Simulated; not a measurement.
How long does r²SCAN take for CH3AlGa?

CH3AlGa (SMILES [CH2]1[AlH][Ga]1) has 6 atoms, and is taken here as neutral and with spin multiplicity 2. A run at the r²SCAN-D4/def2-SVP level (79 basis functions) took 4.5 s, on 1 thread of an Intel Xeon Platinum 8259CL (Cascade Lake). Every run below took under a minute.

Neighbour distances include: Ga–Al 2.73 Å, Ga–C 2.27 Å, Al–C 1.98 Å, Al–H 1.62 Å. Single points, run with an electronic-structure code. Settings: unrestricted. Each run used 1 thread of an Intel Xeon Platinum 8259CL (Cascade Lake).

Method     Basis                    Energy (hartree)  Wall time  Notes
r²SCAN-D4  def2-SVP (79 functions)  −2206.69801       4.5 s      no search from other starts
HF         STO-3G (35 functions)    −2179.06174       9.9 s

No cost ratio is given, since the runs differ in settings. ⟨S²⟩ of the unrestricted determinant reaches 1.79, against 0.75 for a pure spin state.

The r²SCAN-D4/def2-SVP run was launched with:
    dft run input.yaml --threads 1 --pin off --max-ram 2610MiB --events-out events.jsonl --progress --plain --runs-dir runs

Each time is the wall time of a single run on a host shared with other jobs, which makes it rough. The times of the program are those of a development build of December 2026. Unless noted, its times include a search for a lower state from other starts. Results belong to these settings; their convergence is not shown here.
